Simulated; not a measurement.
# What PBE and PBE0 cost for RuP10

RuP10 has 11 atoms, and is taken here with a charge of −1 and with spin multiplicity 2. A run at the PBE0-D4/def2-SVP level (211 basis functions) finished in 56 s, on 4 threads of an Intel Xeon Platinum 8175M (Skylake). Every run below took under five minutes.

Neighbour distances: Ru–P 2.50 Å, P–P 2.14 Å. Single points, computed with an electronic-structure code. Settings: def2-SVP (211 functions); unrestricted; no search from other starts; core potential. Each run used 4 threads of an Intel Xeon Platinum 8175M (Skylake).
- PBE-D4 (started from an earlier run): 62 s; energy −3506.26074 hartree
- r²SCAN-D4 (started from an earlier run): 71 s; energy −3507.53647 hartree
- PBE0-D4: 56 s; energy −3506.46060 hartree

No ratio to PBE-D4 is drawn for r²SCAN-D4 or PBE0-D4, because of different settings or a start from an earlier run. The highest filled level lies above zero in at least one run, where the extra charge is then held only by the finite basis.

The PBE0-D4 run was launched with `dft run in.yaml --threads 4 --pin off --events-out ev --progress --plain --max-ram 6963MiB`.

Times are wall-clock times, each measured once on a shared host, where other jobs can slow it. The times of the program are those of a development build of December 2026. Results belong to these settings; their convergence is not shown here.
